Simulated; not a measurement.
# What PBE and r²SCAN cost for NiN

The system is a crystal of composition NiN. A run at the r²SCAN level (4 atoms, 14×14×8 k mesh) took 53 s, on 2 threads of an Arm Neoverse V2. Every run below took under five minutes.

Cell: 4 atoms, space group P6_3/mmc, edges of 2.809, 2.809 and 4.862 Å, angles of 90°, 90° and 120°, 8.31 Å³ per atom. Single points with forces and stress, run with an electronic-structure code. Settings: a 14×14×8 k mesh. Hardware for each run: 2 threads of an Arm Neoverse V2.
- PBE (plane waves to 420 eV with PAW; no spin polarisation): 2.5 s; no gap, pressure 0.0 GPa
- r²SCAN (plane waves to 500 eV with PAW; spin-polarised; also populations and fields on a grid): 53 s; no gap, pressure −8.0 GPa

No cost ratio is given, since the runs differ in settings.

Starting cell: 4 atoms, space group P6_3/mmc, edges of 2.785, 2.785 and 4.815 Å, angles of 90°, 90° and 120°, 8.08 Å³ per atom. Relaxation of cell and atoms, computed with an electronic-structure code. Settings: plane waves to 500 eV with PAW; an 18×18×10 k mesh; no spin polarisation. r²SCAN took 86 s on 1 thread of an Arm Neoverse V2. Result: relaxed volume 8.07 Å³/atom, no gap.

The r²SCAN (single point) run was launched with `dft run input.yaml --threads 2 --pin off --max-ram 2662MiB --backend cpu --events-out ev --progress --plain --runs-dir out`.

Times are wall-clock times, each measured once on a host shared with other jobs, which makes it rough. The times of the program are those of a development build of December 2026. With spin, its times can include a search for a lower state. Some runs may not have reached the lowest state. Results belong to these settings; their convergence is not shown here.
